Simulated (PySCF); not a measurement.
# The cost of calculations on CH8F2Si3

CH8F2Si3 (SMILES FC(F)[SiH2][SiH2][SiH3]) has 14 atoms, and is taken here as neutral and with spin multiplicity 1. An NMR calculation at the PBE0/pcSseg-1 level (163 basis functions) took 21 s in PySCF, on 1 thread of an Arm Neoverse V2.

Neighbour distances include: Si–Si 2.34 to 2.35 Å, Si–C 1.93 Å, C–F 1.36 Å, Si–H 1.49 to 1.50 Å. NMR calculations, computed with PySCF 2.14.0 (with in-house routines). Settings: density fitting. Each run used 1 thread of an Arm Neoverse V2.

| Method | Basis | Mean C shielding (ppm) | Mean H shielding (ppm) | HOMO–LUMO gap (eV) | Wall time | Notes |
| --- | --- | --- | --- | --- | --- | --- |
| CAM-B3LYP | pcSseg-2 (349 functions) | 53.2 | 27.29 | 9.80 | 73 s |  |
| PBE0 | pcSseg-1 (163 functions) | 61.0 | 27.19 | 7.79 | 21 s | also field gradients and fields on a grid |

No ratio is drawn from the two times, since the runs differ in settings.

Each time is the wall time of a single run on a host shared with other jobs, which makes it rough. Results belong to these settings; their convergence is not shown here.
